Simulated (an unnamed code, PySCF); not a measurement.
# What r²SCAN and CCSD(T) cost for C4H3ClP2

C4H3ClP2 (SMILES Clc1cpcpc1) has 10 atoms, and is taken here as neutral and with spin multiplicity 1. A run at the CCSD(T)/def2-SVP level (125 basis functions) finished in 22 s in the unnamed code, on 2 threads of an Intel Xeon at 2.7 GHz.

Neighbour distances: C–Cl 1.76 Å, C–P 1.73 to 1.74 Å, C–C 1.40 Å, C–H 1.10 Å. Single points, computed with the unnamed code. Each one ran with 2 threads of an Intel Xeon at 2.7 GHz.

| Method | Basis | Energy (hartree) | Correlation energy (hartree) | Wall time | Notes |
| --- | --- | --- | --- | --- | --- |
| MP2 | def2-TZVPP (292 functions) | −1295.35365 | −1.11134 | 16 s | 19 frozen orbitals |
| CCSD(T) | def2-SVP (125 functions) | −1294.64869 | −0.97285 | 22 s | 19 frozen orbitals |

No ratio is drawn from the two times, since the runs differ in settings.

Another geometry was used too. Neighbour distances: C–Cl 1.75 Å, C–P 1.73 Å, C–C 1.38 Å, C–H 1.08 to 1.09 Å. NMR calculation with field gradients, run with PySCF 2.14.0 (with in-house routines). Settings: pcSseg-1 (155 functions); density fitting; PBE0. Result: mean C shielding 20.6 ppm, mean H shielding 21.98 ppm, HOMO–LUMO gap 5.27 eV.

Neighbour distances: C–Cl 1.75 Å, C–P 1.73 Å, C–C 1.38 Å, C–H 1.08 to 1.09 Å. Single point, run with the unnamed code. Settings: def2-SVP (125 functions); no search from other starts. r²SCAN-D4 took 3.6 s on 2 threads of an Intel Xeon at 2.7 GHz. Result: energy −1296.47630 hartree.

The CCSD(T)/def2-SVP run was launched with `dft run input.yaml --threads 2 --pin off --max-ram 4350MiB --events-out events.jsonl --progress --plain --runs-dir runs`.

Each time is the wall time of a single run on a host shared with other jobs, which makes it rough. The times of the unnamed code are those of a development build of December 2026. Unless noted, its times include a search for a lower state from other starts. The results hold for the settings shown, and need not be converged.
